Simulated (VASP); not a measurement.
# The cost of calculations on Hg

The system is a crystal of composition Hg. A run at the r²SCANh level (1 atom, 6×6×6 k mesh) needed 22 min in VASP, with 1 MPI rank on an AMD EPYC 7R13 (Zen 3).

Starting cell: 1 atom, space group R-3m, edges of 2.992 Å, angles of 70.6°, 23.07 Å³ per atom. Relaxations of cell and atoms, run with VASP 6.6.1. Settings: plane waves to 600 eV with PAW (Hg); an 11×11×11 k mesh; no spin polarisation.

| Method | Relaxed volume (Å³/atom) | Gap (eV) | Wall time | Hardware |
| --- | --- | --- | --- | --- |
| PBE | 29.00 | none | 1.9 min | 1 MPI rank, AMD EPYC 9R45 (Zen 5) |
| PBEsol | 24.16 | none | 39 s | 1 MPI rank, Intel Xeon 6975P-C (Granite Rapids) |
| r²SCAN | 26.72 | none | 4.0 min | 1 MPI rank, Intel Xeon 6975P-C (Granite Rapids) |

No ratio to PBE is drawn for r²SCAN, since the runs differ in hardware and settings. The cell relaxes to 26.72 Å³ per atom with r²SCAN, against 29.00 with PBE. The time of r²SCAN includes a first step with PBE, which took 6.7 s.

Another cell: 1 atom, space group R-3m, edges of 3.057 Å, angles of 75.8°, 26.32 Å³ per atom. Single point with fields on a grid, computed with VASP 6.6.1. Settings: plane waves to 520 eV with PAW (Hg); a 6×6×6 k mesh; no spin polarisation. r²SCANh took 22 min with 1 MPI rank on an AMD EPYC 7R13 (Zen 3). Result: no gap, pressure −0.2 GPa.

The time of r²SCANh includes a first step with PBE, which took 5.6 s.

Each step of the r²SCANh run was launched with `mpirun -np 1 vasp_std > vasp.out`.

Each time is the wall time of a single run on a host shared with other jobs, which makes it rough. The results hold for the settings shown, and need not be converged.
